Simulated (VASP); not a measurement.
# The cost of calculations on K16S7O

The system is a supercell of composition K16S7O. A run at the r²SCAN level (24 atoms, 2×2×2 k mesh) finished in 58 min in VASP, with 1 MPI rank on an Intel Xeon.

Cell: 24 atoms, edges of 10.452 Å, angles of 60°, 33.65 Å³ per atom. Single points with forces, stress and field gradients, computed with VASP 6.6.1. Settings: a 2×2×2 k mesh; no spin polarisation.
- PBE (plane waves to 520 eV with PAW (K_sv, O, S)): 43 min with 1 MPI rank on an Intel Xeon Platinum 8488C (Sapphire Rapids); gap 1.20 eV, pressure 0.0 GPa, largest force 0.379 eV/Å
- r²SCAN (plane waves to 580 eV with PAW (K_sv, O, S)): 58 min with 1 MPI rank on an Intel Xeon; gap 1.50 eV, pressure −0.5 GPa, largest force 0.417 eV/Å

No cost ratio is given, since the runs differ in hardware and settings. The time of r²SCAN includes a first step with PBE, which took 19 min.

Each step of the r²SCAN run was launched with `mpirun -np 1 vasp_std > vasp.out`.

Each time is the wall time of a single run on a host shared with other jobs, which makes it rough. Gaps lie between the cell's highest filled and lowest empty level on the k mesh. Results belong to these settings; their convergence is not shown here.
